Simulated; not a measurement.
# Timings for C6H16Si: PBE, PBE0 and more

C6H16Si has 23 atoms, and is taken here with a charge of +1 and with spin multiplicity 2. A run at the PBE0-D4/def2-TZVP level (319 basis functions) needed 1.8 min, on 4 threads of an Intel Xeon at 2.5 GHz. Every run below took under five minutes.

Neighbour distances: Si–C 1.89 to 1.90 Å, C–C 1.54 Å, C–H 1.10 to 1.11 Å. Single points, run with an electronic-structure code. Settings: def2-TZVP (319 functions); unrestricted; no search from other starts. Each one ran with 4 threads of an Intel Xeon at 2.5 GHz.

| Method | Energy (hartree) | Wall time | Notes |
| --- | --- | --- | --- |
| PBE-D4 | −527.08212 | 25 s | started from an earlier run |
| CAM-B3LYP-D4 | −527.41854 | 2.4 min | started from an earlier run |
| PBE0-D4 | −527.14760 | 1.8 min |  |

No ratio to PBE-D4 is drawn for CAM-B3LYP-D4 or PBE0-D4, because of different settings or a start from an earlier run.

The PBE0-D4 run was launched with `dft run in.yaml --threads 4 --pin off --events-out ev --progress --plain --max-ram 4787MiB`.

Times are wall-clock times, each measured once on a shared host, where other jobs can slow it. The program was a development build of December 2026, and later builds may differ in speed. Results belong to these settings; their convergence is not shown here.
